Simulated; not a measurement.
# Cd3AsI3 at 2 levels of theory: results, times and hardware

The system is a crystal of composition Cd3AsI3. A relaxation of cell and atoms at the r²SCAN+rVV10 level (7 atoms, 4×4×4 k mesh) finished in 20 s, on 4 threads of an Intel Xeon 6975P-C (Granite Rapids). Every run below took under a minute.

Starting cell: 7 atoms, space group Pm-3m, edges of 5.909 Å, angles of 90°, 29.48 Å³ per atom. Relaxation of cell and atoms, computed with an electronic-structure code. Further output: fields on a grid. Settings: plane waves to 500 eV with PAW; a 4×4×4 k mesh; no spin polarisation. r²SCAN+rVV10 took 20 s on 4 threads of an Intel Xeon 6975P-C (Granite Rapids). Result: relaxed volume 30.02 Å³/atom, no gap.

Starting cell: 7 atoms, space group Pm-3m, edges of 6.445 Å, angles of 90°, 38.24 Å³ per atom. Relaxation of cell and atoms, run with an electronic-structure code. Settings: plane waves to 420 eV with PAW; a 4×4×4 k mesh; no spin polarisation. PBEsol took 12 s on 4 threads of an Intel Xeon 6975P-C (Granite Rapids). Result: relaxed volume 29.48 Å³/atom, no gap.

The r²SCAN+rVV10 run was launched with `dft run input.yaml --threads 4 --pin off --max-ram 4608MiB --backend cpu --events-out ev --progress --plain --runs-dir out`.

Times are wall-clock times, each measured once on a shared host, where other jobs can slow it. The times of the program are those of a development build of December 2026. The results hold for the settings shown, and need not be converged.
